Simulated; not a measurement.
# C2H6ClLiSi at 2 levels of theory: results, times and hardware

C2H6ClLiSi has 11 atoms, and is taken here as neutral and with spin multiplicity 1. A run at the r²SCAN-D4/def2-SVP level (103 basis functions) took 2.4 s, on 2 threads of an Arm Neoverse V1.

Neighbour distances include: Si–Cl 2.15 Å, Si–C 1.84 Å, Li–Cl 2.27 Å, Li–Si 2.75 Å. Single points, computed with an electronic-structure code. Each run used 2 threads of an Arm Neoverse V1.

| Method | Basis | Energy (hartree) | Wall time | Notes |
| --- | --- | --- | --- | --- |
| r²SCAN-D4 | def2-SVP (103 functions) | −836.67013 | 2.4 s | no search from other starts |
| HF | STO-3G (39 functions) | −825.88745 | 0.18 s |  |

No cost ratio is given, since the runs differ in settings.

The r²SCAN-D4/def2-SVP run was launched with `dft run input.yaml --threads 2 --pin off --max-ram 4350MiB --events-out events.jsonl --progress --plain --runs-dir runs`.

Times are wall-clock times, each measured once on a host shared with other jobs, which makes it rough. The program was a development build of December 2026, and later builds may differ in speed. Unless noted, its times include a search for a lower state from other starts. Results belong to these settings; their convergence is not shown here.
